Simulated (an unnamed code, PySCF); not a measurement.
# C4H5ClGeN2: results and run times by method

C4H5ClGeN2 (SMILES Clc1nccn[c]1[GeH3]) has 13 atoms, and is taken here as neutral and with spin multiplicity 1. A run at the CCSD(T)/def2-SVP level (159 basis functions) took 3.0 min in the unnamed code, on 2 threads of an Intel Xeon at 2.5 GHz (Skylake/Cascade Lake).

Neighbour distances include: Ge–C 1.98 Å, C–Cl 1.75 Å, C–N 1.32 to 1.34 Å, C–C 1.40 to 1.41 Å. Single points, run with the unnamed code. Each one ran with 2 threads of an Intel Xeon at 2.5 GHz (Skylake/Cascade Lake).

| Method | Basis | Energy (hartree) | Correlation energy (hartree) | Wall time | Notes |
| --- | --- | --- | --- | --- | --- |
| MP2 | def2-TZVPP (346 functions) | −2799.68911 | −1.46597 | 59 s | 20 frozen orbitals |
| CCSD(T) | def2-SVP (159 functions) | −2798.79463 | −1.28844 | 3.0 min | 20 frozen orbitals |

No cost ratio is given, since the runs differ in settings.

Another geometry was used too. Neighbour distances include: Ge–C 1.95 Å, C–Cl 1.71 Å, C–N 1.31 to 1.33 Å, C–C 1.39 Å. Single point, computed with PySCF 2.14.0 (with in-house routines). Settings: def2-SVP (159 functions); density fitting; continuum solvent, benzene. PBE0 result: energy −2800.79721 hartree, HOMO–LUMO gap 5.66 eV, dipole 1.48 D.

Neighbour distances include: Ge–C 1.95 Å, C–Cl 1.71 Å, C–N 1.31 to 1.33 Å, C–C 1.39 Å. Single point, run with the unnamed code. Settings: def2-SVP (159 functions); no search from other starts. r²SCAN-D4 took 8.4 s on 2 threads of an Intel Xeon at 2.5 GHz (Skylake/Cascade Lake). Result: energy −2801.33295 hartree, HOMO–LUMO gap 3.59 eV.

The CCSD(T)/def2-SVP run was launched with `dft run input.yaml --threads 2 --pin off --max-ram 5220MiB --events-out events.jsonl --progress --plain --runs-dir runs`.

Times are wall-clock times, each measured once on a shared host, where other jobs can slow it. The unnamed code was a development build of December 2026, and later builds may differ in speed. Unless noted, its times include a search for a lower state from other starts. The results hold for the settings shown, and need not be converged.
